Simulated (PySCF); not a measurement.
# The cost of calculations on C3H11DyO

C3H11DyO has 16 atoms, and is taken here with a charge of −1 and with spin multiplicity 1. A run at the B3LYP level (142 basis functions) took 20 s in PySCF, on 4 threads of an Intel Xeon at 2.5 GHz (Skylake/Cascade Lake), building on an earlier run.

Neighbour distances include: Dy–O 2.57 Å, Dy–C 2.67 to 2.70 Å, Dy–H 2.45 Å, O–H 0.99 Å. Single points with forces, computed with PySCF 2.14.0. Settings: Dy lcecp-0-SVP with ECP56, C def2-SVP, H def2-SVP, O def2-SVP (142 functions); density fitting; 10 f electrons in the core, outside the multiplicity; started from an earlier run. Hardware for each run: 4 threads of an Intel Xeon at 2.5 GHz (Skylake/Cascade Lake).

| Method | Energy (hartree) | HOMO–LUMO gap (eV) | Wall time |
| --- | --- | --- | --- |
| r²SCAN | −226.81924 | 3.08 | 31 s |
| B3LYP | −226.95560 | 3.73 | 20 s |

No cost ratio is given, because of a start from an earlier run.

The B3LYP run was launched with `OMP_NUM_THREADS=4 python run.py`.

Times are wall-clock times, each measured once on a host shared with other jobs, which makes it rough. Results belong to these settings; their convergence is not shown here.
